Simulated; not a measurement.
# What PBE and CCSD(T) cost for BGeSiH5

BGeSiH5 has 8 atoms, and is taken here as neutral and with spin multiplicity 1. A run at the CCSD(T)/def2-TZVPP level (191 basis functions) finished in 68 s, on 2 threads of an Arm Neoverse V2. Every run below took under five minutes.

Neighbour distances include: Ge–Si 2.26 Å, B–Ge 1.98 Å, Ge–H 1.84 Å, Si–H 1.49 Å. Single points, run with an electronic-structure code. Settings: def2-TZVPP (191 functions). Each run used 2 threads of an Arm Neoverse V2.

| Method | Energy (hartree) | Correlation energy (hartree) | HOMO–LUMO gap (eV) | Wall time | Notes |
| --- | --- | --- | --- | --- | --- |
| PBE-D4 | −2393.78281 | – | – | 2.4 s |  |
| r²SCAN-D4 | −2394.23136 | – | – | 5.0 s |  |
| B3LYP-D4 | −2394.37444 | – | – | 3.1 s |  |
| PBE0-D4 | −2393.86514 | – | 3.67 | 3.2 s |  |
| ωB97M-V | −2394.11238 | – | – | 11 s |  |
| CCSD(T) | −2392.36153 | −0.55804 | – | 68 s | 15 frozen orbitals |

On like hardware and at like settings, r²SCAN-D4 took about 2.1 times as long as PBE-D4, ωB97M-V about 4.6 times and CCSD(T) about 28 times.

The CCSD(T) run was launched with `dft run in.yaml --threads 2 --pin off --events-out ev --progress --plain --max-ram 4352MiB`.

Times are wall-clock times, each measured once on a host shared with other jobs, which makes it rough. The times of the program are those of a development build of December 2026. Unless noted, its times include a search for a lower state from other starts. Results belong to these settings; their convergence is not shown here.
